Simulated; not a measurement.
# Timings for CClFNSi: BLYP, CCSD(T) and more

CClFNSi (SMILES N#C[Si](F)Cl) has 5 atoms, and is taken here as neutral and with spin multiplicity 2. A run at the CCSD(T)/def2-TZVPP level (177 basis functions) took 2.1 min, on 4 threads of an Arm Neoverse V1.

Neighbour distances: Si–Cl 2.02 Å, Si–F 1.58 Å, Si–C 1.84 Å, C–N 1.15 Å. Single points, run with an electronic-structure code. Settings: unrestricted. Each one ran with 4 threads of an Arm Neoverse V1.

| Method | Basis | Energy (hartree) | Correlation energy (hartree) | Dipole (D) | Wall time | Notes |
| --- | --- | --- | --- | --- | --- | --- |
| BLYP-D4 | def2-TZVPP (177 functions) | −942.54194 | – | – | 1.9 s |  |
| revPBE-D4 | def2-TZVPP (177 functions) | −942.36432 | – | – | 2.0 s |  |
| B97M-V | def2-TZVPP (177 functions) | −942.31531 | – | – | 8.0 s |  |
| r²SCAN-D4 | def2-TZVPP (177 functions) | −942.41036 | – | 2.54 | 6.0 s | also forces |
| CAM-B3LYP-D4 | def2-TZVPP (177 functions) | −942.51329 | – | – | 3.6 s |  |
| HSE06-D4 | def2-TZVPP (177 functions) | −942.05660 | – | – | 3.5 s |  |
| PBE0-D4 | def2-TZVPP (177 functions) | −942.07925 | – | – | 3.1 s |  |
| B2PLYP | def2-TZVPP (177 functions) | −942.18913 | – | – | 4.6 s | 13 frozen orbitals |
| MP2 | def2-QZVPP (311 functions) | −941.33158 | −0.92772 | – | 19 s | 13 frozen orbitals |
| RPA@PBE | def2-TZVPP (177 functions) | −941.64695 | −1.33699 | – | 4.0 s | 13 frozen orbitals |
| CCSD(T) | def2-TZVPP (177 functions) | −941.28638 | −0.91286 | – | 2.1 min | 13 frozen orbitals |

No ratio to BLYP-D4/def2-TZVPP is drawn for the higher levels, because of different settings or searches for a lower state.

The CCSD(T)/def2-TZVPP run was launched with `dft run in.yaml --threads 4 --pin off --events-out ev --progress --plain --max-ram 10444MiB`.

Each time is the wall time of a single run on a shared host, where other jobs can slow it. The program was a development build of December 2026, and later builds may differ in speed. Unless noted, its times include a search for a lower state from other starts. Results belong to these settings; their convergence is not shown here.
